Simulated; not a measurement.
# Timings for La36HO54: PBE, HSE06 and more

The system is a supercell of composition La36HO54 with a charge of +1 per cell. A run at the HSE06 level (91 atoms, 1×1×1 k mesh) needed 40 s, on one NVIDIA H100 GPU and 4 threads of an AMD EPYC 7R13 (Zen 3). Every run below took under a minute.

Cell: 91 atoms, edges of 11.822, 11.822 and 12.376 Å, angles of 90°, 90° and 120°, 16.46 Å³ per atom. Single points with forces, run with an electronic-structure code. Settings: no spin polarisation. Each run used one NVIDIA H100 GPU and 4 threads of an AMD EPYC 7R13 (Zen 3).
- PBE (plane waves to 420 eV with PAW (an earlier set); 1×1×1 shifted mesh): 8.3 s; gap 3.93 eV, largest force 0.037 eV/Å
- r²SCAN (plane waves to 500 eV with PAW (an earlier set); 1×1×1 mesh): 11 s; gap 4.25 eV, largest force 0.444 eV/Å
- HSE06 (plane waves to 420 eV with PAW (an earlier set); 1×1×1 mesh): 40 s; gap 5.31 eV, largest force 0.582 eV/Å

No ratio to PBE is drawn for r²SCAN or HSE06, since the runs differ in settings. A busy host probably lengthened the runs of PBE and r²SCAN.

Times are wall-clock times, each measured once on a host shared with other jobs, which makes it rough. Other jobs may have used the GPU too. The times of the program are those of a development build of December 2026. Gaps lie between the cell's highest filled and lowest empty level on the k mesh. The results hold for the settings shown, and need not be converged.
